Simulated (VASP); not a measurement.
Ga13Al3N16: results and run times by method

The system is a periodic cell of composition Ga13Al3N16. A run at the HSE06 level (64 atoms, 1×1×1 k mesh) took 17 min in VASP, on one NVIDIA H100 GPU and 1 MPI rank on an AMD EPYC 7R13 (Zen 3).

Cell: 64 atoms, space group P1, edges of 8.950 Å, angles of 90°, 11.20 Å³ per atom. Single points with forces and stress, run with VASP 6.6.1. Settings: plane waves to 520 eV with PAW (Al, Ga_d, N); no spin polarisation. Each run used one NVIDIA H100 GPU and 1 MPI rank on an AMD EPYC 7R13 (Zen 3).

Method  k mesh         Gap (eV)  Pressure (GPa)  Largest force (eV/Å)  Wall time  Notes
PBEsol  1×1×1 shifted  3.32      −0.2            0.054                 4.3 min    symmetry off
HSE06   1×1×1          3.48      −0.8            0.095                 17 min     PRECFOCK = Fast

No ratio is drawn from the two times, since the runs differ in settings. The time of HSE06 includes a first step with PBE, which took 2.4 min.

Each step of the HSE06 run was launched with:
    mpirun -np 1 vasp_gam > vasp.out

Times are wall-clock times, each measured once on a host shared with other jobs, which makes it rough. Other jobs may have used the GPU too. Gaps are read on the k mesh, which can miss the band edges. The 1×1×1 mesh is coarse, and a denser one would cost more. The results hold for the settings shown, and need not be converged.
